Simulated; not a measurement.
# Timings for CBrF2: PBE, CCSD(T) and more

CBrF2 has 4 atoms, and is taken here with a charge of +1 and with spin multiplicity 1. A run at the CCSD(T)/def2-TZVPP level (141 basis functions) took 9.0 s, on 2 threads of an Arm Neoverse V2. Every run below took under ten seconds.

Neighbour distances: C–Br 1.77 Å, C–F 1.25 Å. Single points, run with an electronic-structure code. Settings: def2-TZVPP (141 functions). Each one ran with 2 threads of an Arm Neoverse V2.

| Method | Energy (hartree) | Correlation energy (hartree) | HOMO–LUMO gap (eV) | Wall time | Notes |
| --- | --- | --- | --- | --- | --- |
| PBE-D4 | −2811.07030 | – | – | 1.2 s |  |
| r²SCAN-D4 | −2811.56215 | – | – | 3.6 s |  |
| B3LYP-D4 | −2811.70179 | – | – | 1.9 s |  |
| PBE0-D4 | −2811.14710 | – | 6.40 | 1.8 s |  |
| ωB97M-V | −2811.47638 | – | – | 7.0 s |  |
| CCSD(T) | −2809.84424 | −0.94212 | – | 9.0 s | 12 frozen orbitals |

On like hardware and at like settings, r²SCAN-D4 took about 2.9 times as long as PBE-D4, ωB97M-V about 5.6 times and CCSD(T) about 7.2 times.

The CCSD(T) run was launched with `dft run in.yaml --threads 2 --pin off --events-out ev --progress --plain --max-ram 4352MiB`.

Each time is the wall time of a single run on a host shared with other jobs, which makes it rough. The times of the program are those of a development build of December 2026. Unless noted, its times include a search for a lower state from other starts. Results belong to these settings; their convergence is not shown here.
